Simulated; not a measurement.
# What r²SCAN and PBE0 cost for CH6AlSi

CH6AlSi (SMILES [CH3][Al+][SiH3]) has 9 atoms, and is taken here with a charge of +1 and with spin multiplicity 3, which need not be its ground state. A run at the PBE0/def2-TZVPD level (177 basis functions) took 2.7 min, on 1 thread of an Intel Xeon Platinum 8259CL (Cascade Lake). Every run below took under five minutes.

Neighbour distances: Al–Si 2.47 Å, Al–C 1.92 Å, Si–H 1.50 Å, C–H 1.11 Å. Single point, computed with an electronic-structure code. Settings: def2-TZVPD (177 functions); unrestricted. PBE0 took 2.7 min on 1 thread of an Intel Xeon Platinum 8259CL (Cascade Lake). Result: energy −572.95360 hartree.

Another geometry was used too. Neighbour distances: Al–Si 2.44 Å, Al–C 1.96 Å, Si–H 1.48 Å, C–H 1.10 Å. Single point, run with an electronic-structure code. Settings: def2-SVP (80 functions); unrestricted; no search from other starts. r²SCAN-D4 took 58 s on 1 thread of an Intel Xeon Platinum 8259CL (Cascade Lake). Result: energy −572.92605 hartree.

The PBE0/def2-TZVPD run was launched with `dft run input.yaml --threads 1 --pin off --max-ram 2610MiB --events-out events.jsonl --progress --plain --runs-dir runs`.

Each time is the wall time of a single run on a host shared with other jobs, which makes it rough. The times of the program are those of a development build of December 2026. Unless noted, its times include a search for a lower state from other starts. Results belong to these settings; their convergence is not shown here.
